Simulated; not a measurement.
# C2H5BrTe at 2 levels of theory: results, times and hardware

C2H5BrTe has 9 atoms, and is taken here with a charge of +1 and with spin multiplicity 2. A run at the PBE0-DH/def2-TZVPP level (230 basis functions) took 30 s, on 4 threads of an Arm Neoverse V1. Every run below took under a minute.

Neighbour distances include: C–Te 2.16 Å, C–Br 1.95 Å, C–C 1.50 Å, Te–H 1.66 Å. Single point with forces, computed with an electronic-structure code. Settings: def2-SVP (111 functions); unrestricted; density fitting; core potential. ωB97X-V took 8.0 s on 4 threads of an Arm Neoverse V1. Result: energy −2920.42120 hartree.

Another geometry was used too. Neighbour distances include: C–Te 1.95 Å, C–Br 2.19 Å, C–C 1.62 Å, Te–H 1.46 Å. The geometry need not be a minimum. Single point with forces, run with an electronic-structure code. Settings: def2-TZVPP (230 functions); unrestricted; core potential. PBE0-DH (15 frozen orbitals) took 30 s on 4 threads of an Arm Neoverse V1. Result: energy −2920.49720 hartree.

The PBE0-DH/def2-TZVPP run was launched with `dft run in.yaml --threads 4 --pin off --events-out ev --progress --plain --max-ram 10444MiB`.

Each time is the wall time of a single run on a shared host, where other jobs can slow it. The program was a development build of December 2026, and later builds may differ in speed. Unless noted, its times include a search for a lower state from other starts. The results hold for the settings shown, and need not be converged.
